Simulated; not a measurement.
# CH4OS at 2 levels of theory: results, times and hardware

CH4OS has 7 atoms, and is taken here as neutral and with spin multiplicity 1. A run at the r²SCAN-D4/def2-SVP level (66 basis functions) finished in 1.2 s, on 1 thread of an Arm Neoverse V2. Every run below took under ten seconds.

Neighbour distances: S–O 1.46 Å, C–S 1.63 Å, C–H 1.07 Å. No bond of normal length joins CH2OS, H and H, which come within 0.78 Å. Single points, run with an electronic-structure code. Each run used 1 thread of an Arm Neoverse V2.
- r²SCAN-D4 (def2-SVP, 66 functions; no search from other starts): 1.2 s; energy −513.51594 hartree
- HF (STO-3G, 23 functions): 0.10 s; energy −506.47966 hartree

No cost ratio is given, since the runs differ in settings.

The r²SCAN-D4/def2-SVP run was launched with `dft run input.yaml --threads 1 --pin off --max-ram 2610MiB --events-out events.jsonl --progress --plain --runs-dir runs`.

Times are wall-clock times, each measured once on a host shared with other jobs, which makes it rough. The times of the program are those of a development build of December 2026. Unless noted, its times include a search for a lower state from other starts. The results hold for the settings shown, and need not be converged.
